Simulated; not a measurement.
# How long does HSE06 take for MoSeS?

The system is a crystal of composition MoSeS. A run at the HSE06 level (12 atoms, 6×4×2 k mesh) finished in 4.7 min, on 4 threads of an Intel Xeon 6975P-C (Granite Rapids). Every run below took under five minutes.

Starting cell: 12 atoms, space group Pm, edges of 3.242, 5.615 and 13.587 Å, angles of 90°, 20.61 Å³ per atom. Relaxations of cell and atoms, computed with an electronic-structure code. Settings: a 6×4×2 k mesh; no spin polarisation.
- LDA (plane waves to 420 eV with PAW): 35 s on 4 threads of an AMD EPYC 9R45 (Zen 5); relaxed volume 18.24 Å³/atom, gap 0.68 eV
- PBEsol (plane waves to 420 eV with PAW): 95 s on 4 threads of an Intel Xeon Platinum 8259CL (Cascade Lake); relaxed volume 19.09 Å³/atom, gap 0.87 eV
- r²SCAN+rVV10 (plane waves to 500 eV with PAW): 4.8 min on 4 threads of an Intel Xeon Platinum 8259CL (Cascade Lake); relaxed volume 19.37 Å³/atom, gap 0.83 eV

No ratio to LDA is drawn for r²SCAN+rVV10, since the runs differ in hardware and settings.

Another cell: 12 atoms, space group Pm, edges of 3.144, 5.440 and 11.861 Å, angles of 90°, 16.90 Å³ per atom. Single points with forces, stress and bands on a path, run with an electronic-structure code. Settings: plane waves to 420 eV with PAW; no spin polarisation.
- LDA-D3(BJ) (12×8×4 mesh): 24 s on 4 threads of an AMD EPYC 9R45 (Zen 5); gap 0.36 eV, pressure 0.0 GPa, largest force 0.000 eV/Å
- HSE06 (6×4×2 mesh): 4.7 min on 4 threads of an Intel Xeon 6975P-C (Granite Rapids); gap 0.89 eV, pressure 8.7 GPa, largest force 0.218 eV/Å

No cost ratio is given, since the runs differ in hardware and settings.

The HSE06 run was launched with `dft run input.yaml --threads 4 --pin off --max-ram 10240MiB --backend cpu --events-out ev --progress --plain --runs-dir out`.

Times are wall-clock times, each measured once on a host shared with other jobs, which makes it rough. The program was a development build of December 2026, and later builds may differ in speed. Gaps are read on the k mesh, which can miss the band edges. The results hold for the settings shown, and need not be converged.
